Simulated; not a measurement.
# Timings for C3H7NO: PBE, CCSD(T) and more

C3H7NO (SMILES CC=C(N)O) has 12 atoms, and is taken here as neutral and with spin multiplicity 1. A run at the CCSD(T)/def2-TZVPP level (253 basis functions) finished in 2.1 min, on 4 threads of an AMD EPYC 7R43 (Zen 3). Every run below took under five minutes.

Neighbour distances include: C–O 1.36 Å, C–N 1.39 Å, C–C 1.33 to 1.49 Å, O–H 0.96 Å. Single points, run with an electronic-structure code. Hardware for each run: 4 threads of an AMD EPYC 7R43 (Zen 3).

| Method | Basis | Energy (hartree) | Correlation energy (hartree) | HOMO–LUMO gap (eV) | Dipole (D) | Wall time | Notes |
| --- | --- | --- | --- | --- | --- | --- | --- |
| PBE-D4 | def2-TZVPP (253 functions) | −248.29737 | – | 4.68 | 2.02 | 2.3 s | also forces |
| r²SCAN-D4 | def2-TZVPP (253 functions) | −248.45515 | – | 5.57 | 2.07 | 3.3 s | also forces |
| PBE0-D4 | def2-TZVPP (253 functions) | −248.31317 | – | 6.67 | – | 2.1 s |  |
| ωB97M-V | def2-TZVPP (253 functions) | −248.48907 | – | 10.28 | 2.06 | 7.5 s | also forces |
| ωB97X-V | def2-TZVPP (253 functions) | −248.51452 | – | 10.83 | – | 4.9 s |  |
| B2PLYP | def2-TZVPP (253 functions) | −248.39071 | – | – | – | 4.0 s | 5 frozen orbitals |
| MP2 | def2-QZVPP (495 functions) | −248.10316 | −1.01890 | – | – | 19 s | 5 frozen orbitals |
| CCSD(T) | def2-TZVPP (253 functions) | −248.09792 | −1.02525 | – | – | 2.1 min | 5 frozen orbitals |

On like hardware and at like settings, r²SCAN-D4/def2-TZVPP took about 1.4 times as long as PBE-D4/def2-TZVPP, and ωB97M-V/def2-TZVPP about 3.3 times. No ratio to PBE-D4/def2-TZVPP is drawn for the other higher levels, since the runs differ in settings.

The CCSD(T)/def2-TZVPP run was launched with `dft run in.yaml --threads 4 --pin off --events-out ev --progress --plain --max-ram 10444MiB`.

Times are wall-clock times, each measured once on a host shared with other jobs, which makes it rough. The program was a development build of December 2026, and later builds may differ in speed. Unless noted, its times include a search for a lower state from other starts. Results belong to these settings; their convergence is not shown here.
